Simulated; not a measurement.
# C2H6Mn: results and run times by method

C2H6Mn has 9 atoms, and is taken here with a charge of +1 and with spin multiplicity 7, which need not be its ground state. A run at the PBE0-D4/def2-TZVP level (143 basis functions) needed 2.4 s, on 4 threads of an Arm Neoverse V1. Every run below took under ten seconds.

Neighbour distances: Mn–C 2.06 Å, C–H 1.10 Å. Single points, run with an electronic-structure code. Settings: def2-TZVP (143 functions); unrestricted; no search from other starts. Each run used 4 threads of an Arm Neoverse V1.
- PBE-D4 (started from an earlier run): 1.8 s; energy −1230.17401 hartree
- r²SCAN-D4 (started from an earlier run): 4.0 s; energy −1230.46150 hartree
- PBE0-D4: 2.4 s; energy −1230.21277 hartree

No ratio to PBE-D4 is drawn for r²SCAN-D4 or PBE0-D4, because of different settings or a start from an earlier run.

The PBE0-D4 run was launched with `dft run in.yaml --threads 4 --pin off --events-out ev --progress --plain --max-ram 3916MiB`.

Each time is the wall time of a single run on a shared host, where other jobs can slow it. The times of the program are those of a development build of December 2026. Results belong to these settings; their convergence is not shown here.
